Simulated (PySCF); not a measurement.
# What LDA and HSE06 cost for C4H9O2

C4H9O2 (SMILES CO[CH]COC) has 15 atoms, and is taken here as neutral and with spin multiplicity 2. A run at the HSE06/def2-TZVP level (240 basis functions) finished in 70 s in PySCF, on 1 thread of an Arm Neoverse N1. Every run below took under five minutes.

Neighbour distances: C–O 1.35 to 1.41 Å, C–C 1.48 Å, C–H 1.10 to 1.11 Å. Single points, computed with PySCF 2.14.0 (with in-house routines). Settings: def2-TZVP (240 functions); unrestricted; density fitting. Hardware for each run: 1 thread of an Arm Neoverse N1.

| Method | Energy (hartree) | Dipole (D) | Wall time |
| --- | --- | --- | --- |
| LDA | −305.76816 | 2.10 | 39 s |
| HSE06 | −307.99136 | 2.01 | 70 s |
| PBE0-D3(BJ) | −307.97255 | 2.01 | 41 s |

At the same numerical settings on the same kind of machine, PBE0-D3(BJ) took about as long as LDA.

Each time is the wall time of a single run on a shared host, where other jobs can slow it. Results belong to these settings; their convergence is not shown here.
